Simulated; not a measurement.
# How long does r²SCAN take for TaHO3?

The system is a crystal of composition TaHO3. A run at the r²SCAN level (20 atoms, 4×4×4 k mesh) needed 42 s, on 1 thread of an Intel Xeon Platinum 8488C (Sapphire Rapids). Every run below took under a minute.

Cell: 20 atoms, space group I4_1/amd, edges of 7.501 Å, angles of 117.7°, 117.7° and 94°, 15.39 Å³ per atom. Single points with forces, stress, populations and field gradients, computed with an electronic-structure code. Settings: a 4×4×4 k mesh; no spin polarisation. Each run used 1 thread of an Intel Xeon Platinum 8488C (Sapphire Rapids).
- PBE (plane waves to 420 eV with PAW): 21 s; gap 2.80 eV, pressure −0.6 GPa, largest force 0.071 eV/Å
- r²SCAN (plane waves to 500 eV with PAW; also fields on a grid): 42 s; gap 3.19 eV, pressure −4.2 GPa, largest force 0.453 eV/Å

No ratio is drawn from the two times, since the runs differ in settings.

The r²SCAN run was launched with `dft run input.yaml --threads 1 --pin off --max-ram 2560MiB --backend cpu --events-out ev --progress --plain --runs-dir out`.

Times are wall-clock times, each measured once on a host shared with other jobs, which makes it rough. The times of the program are those of a development build of December 2026. Gaps are read on the k mesh, which can miss the band edges. Results belong to these settings; their convergence is not shown here.
